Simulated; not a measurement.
# Timings for Si2N2HF: HF and r²SCAN

Si2N2HF (SMILES F.[Si-]#[N+][N+]#[Si-]) has 6 atoms, and is taken here as neutral and with spin multiplicity 1. A run at the r²SCAN-D4/def2-SVP level (83 basis functions) needed 1.6 s, on 2 threads of an Arm Neoverse V2. Every run below took under ten seconds.

Neighbour distances: Si–N 1.60 to 1.62 Å, N–N 1.32 Å, F–H 1.00 Å. No bond of normal length joins HF and Si2N2, which come within 1.50 Å. Single points, computed with an electronic-structure code. Hardware for each run: 2 threads of an Arm Neoverse V2.

| Method | Basis | Energy (hartree) | HOMO–LUMO gap (eV) | Wall time | Notes |
| --- | --- | --- | --- | --- | --- |
| r²SCAN-D4 | def2-SVP (83 functions) | −788.35277 | 2.74 | 1.6 s | no search from other starts |
| HF | STO-3G (34 functions) | −777.13053 | – | 0.14 s |  |

No cost ratio is given, since the runs differ in settings.

The r²SCAN-D4/def2-SVP run was launched with `dft run input.yaml --threads 2 --pin off --max-ram 4350MiB --events-out events.jsonl --progress --plain --runs-dir runs`.

Times are wall-clock times, each measured once on a shared host, where other jobs can slow it. The times of the program are those of a development build of December 2026. Unless noted, its times include a search for a lower state from other starts. Results belong to these settings; their convergence is not shown here.
